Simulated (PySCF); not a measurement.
# Timings for C7H12Se: BLYP and B3LYP

C7H12Se (SMILES C#CC(C)CC(C)[SeH]) has 20 atoms, and is taken here as neutral and with spin multiplicity 1. An NMR calculation at the B3LYP/6-31G* level (154 basis functions) needed 20 s in PySCF, on 1 thread of an Intel Xeon Platinum 8581C (Emerald Rapids). Every run below took under a minute.

Neighbour distances: C–Se 2.00 Å, C–C 1.20 to 1.54 Å, Se–H 1.45 Å, C–H 1.05 to 1.10 Å. NMR calculation, run with PySCF 2.14.0 (with in-house routines). Settings: 6-31G* (154 functions); density fitting. B3LYP took 20 s on 1 thread of an Intel Xeon Platinum 8581C (Emerald Rapids). Result: mean C shielding 147.4 ppm, mean H shielding 30.75 ppm, HOMO–LUMO gap 6.25 eV.

Another geometry was used too. Neighbour distances: C–Se 1.97 Å, C–C 1.20 to 1.54 Å, Se–H 1.45 Å, C–H 1.06 to 1.10 Å. Single point, computed with PySCF 2.14.0 (with in-house routines). Settings: def2-SVP (190 functions); density fitting. BLYP took 25 s on 1 thread of an Intel Xeon Platinum 8581C (Emerald Rapids). Result: energy −2674.82149 hartree, HOMO–LUMO gap 4.62 eV, dipole 1.00 D.

Times are wall-clock times, each measured once on a shared host, where other jobs can slow it. Results belong to these settings; their convergence is not shown here.
